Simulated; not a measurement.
# C2H4AlB at 11 levels of theory: results, times and hardware

C2H4AlB has 8 atoms, and is taken here as neutral and with spin multiplicity 1. A run at the CCSD(T)/def2-TZVPP level (191 basis functions) took 19 s, on 2 threads of an Intel Xeon Platinum 8581C (Emerald Rapids).

Neighbour distances include: Al–C 1.94 to 2.40 Å, Al–B 2.07 Å, C–C 1.37 Å, B–C 1.54 Å. Single points, run with an electronic-structure code. Each run used 2 threads of an Intel Xeon Platinum 8581C (Emerald Rapids).

| Method | Basis | Energy (hartree) | Correlation energy (hartree) | HOMO–LUMO gap (eV) | Dipole (D) | Wall time | Notes |
| --- | --- | --- | --- | --- | --- | --- | --- |
| LDA | def2-TZVPP (191 functions) | −343.77631 | – | 2.76 | – | 0.75 s |  |
| BLYP-D4 | def2-TZVPP (191 functions) | −345.82235 | – | 2.98 | – | 1.2 s |  |
| B97M-V | def2-TZVPP (191 functions) | −345.81737 | – | 3.43 | – | 3.9 s |  |
| r²SCAN-D4 | def2-TZVPP (191 functions) | −345.76179 | – | 3.39 | 0.97 | 2.1 s | also forces |
| HSE06-D4 | def2-TZVPP (191 functions) | −345.59820 | – | 4.21 | – | 1.8 s |  |
| PBE0-D4 | def2-TZVPP (191 functions) | −345.61110 | – | 4.99 | – | 1.4 s |  |
| r²SCAN0-D4 | def2-TZVPP (191 functions) | −345.74808 | – | 5.27 | – | 2.2 s |  |
| B2PLYP | def2-TZVPP (191 functions) | −345.63968 | – | – | – | 2.9 s | 8 frozen orbitals |
| MP2 | def2-QZVPP (361 functions) | −345.15383 | −0.51168 | – | – | 11 s | 8 frozen orbitals |
| RPA@PBE | def2-TZVPP (191 functions) | −345.43283 | −0.84320 | – | – | 2.6 s | 8 frozen orbitals |
| CCSD(T) | def2-TZVPP (191 functions) | −345.17173 | −0.54081 | – | – | 19 s | 8 frozen orbitals |

On like hardware and at like settings, B2PLYP/def2-TZVPP took about 2.3 times as long as BLYP-D4/def2-TZVPP, RPA@PBE/def2-TZVPP about 2.1 times and CCSD(T)/def2-TZVPP about 15 times. No ratio to BLYP-D4/def2-TZVPP is drawn for r²SCAN-D4/def2-TZVPP or MP2/def2-QZVPP, since the runs differ in settings.

The CCSD(T)/def2-TZVPP run was launched with `dft run in.yaml --threads 2 --pin off --events-out ev --progress --plain --max-ram 4352MiB`.

Each time is the wall time of a single run on a host shared with other jobs, which makes it rough. The times of the program are those of a development build of December 2026. Unless noted, its times include a search for a lower state from other starts. Results belong to these settings; their convergence is not shown here.
